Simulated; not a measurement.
# Timings for EuAl: PBE and HSE06

The system is a crystal of composition EuAl. A run at the HSE06 level (2 atoms, 6×6×6 k mesh) took 68 s, on 2 threads of an Arm Neoverse V2, building on an earlier run.

Cell: 2 atoms, space group Pm-3m, edges of 3.852 Å, angles of 90°, 28.57 Å³ per atom. Single points with forces, stress and populations, computed with an electronic-structure code. Settings: plane waves to 420 eV with PAW. Hardware for each run: 2 threads of an Arm Neoverse V2.

| Method | k mesh | Gap (eV) | Pressure (GPa) | Net moment (μB) | Wall time | Notes |
| --- | --- | --- | --- | --- | --- | --- |
| PBE+U | 8×8×8 | none | −2.2 | – | 10 s | U = 6 eV on Eu; no spin polarisation |
| HSE06 | 6×6×6 | none | 0.0 | 7.19 | 68 s | spin-polarised; started from an earlier run; also fields on a grid |

No cost ratio is given, since the runs differ in settings.

The HSE06 run was launched with `dft run input.yaml --threads 2 --pin off --max-ram 2662MiB --backend cpu --events-out ev --progress --plain --runs-dir out`.

Each time is the wall time of a single run on a host shared with other jobs, which makes it rough. The program was a development build of December 2026, and later builds may differ in speed. With spin, its times can include a search for a lower state. Results belong to these settings; their convergence is not shown here.
